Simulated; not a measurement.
Timings for Au2Ag2: PBE, PBE0 and more

Au2Ag2 has 4 atoms, and is taken here with a charge of +1 and with spin multiplicity 2. A run at the PBE0-D4/def2-TZVP level (160 basis functions) needed 6.0 s, on 4 threads of an Arm Neoverse V2, building on an earlier run.

Neighbour distances: Au–Ag 2.71 Å, Ag–Ag 2.69 Å. Single points, run with an electronic-structure code. Settings: def2-TZVP (160 functions); unrestricted; no search from other starts; core potential; started from an earlier run. Hardware for each run: 4 threads of an Arm Neoverse V2.

Method     Energy (hartree)  Wall time
PBE-D4     −565.40060        3.5 s
r²SCAN-D4  −565.50166        9.0 s
PBE0-D4    −565.26680        6.0 s

No ratio to PBE-D4 is drawn for r²SCAN-D4 or PBE0-D4, because of a start from an earlier run.

The PBE0-D4 run was launched with:
    dft run in.yaml --threads 4 --pin off --events-out ev --progress --plain --max-ram 3916MiB

Times are wall-clock times, each measured once on a host shared with other jobs, which makes it rough. The times of the program are those of a development build of December 2026. Results belong to these settings; their convergence is not shown here.
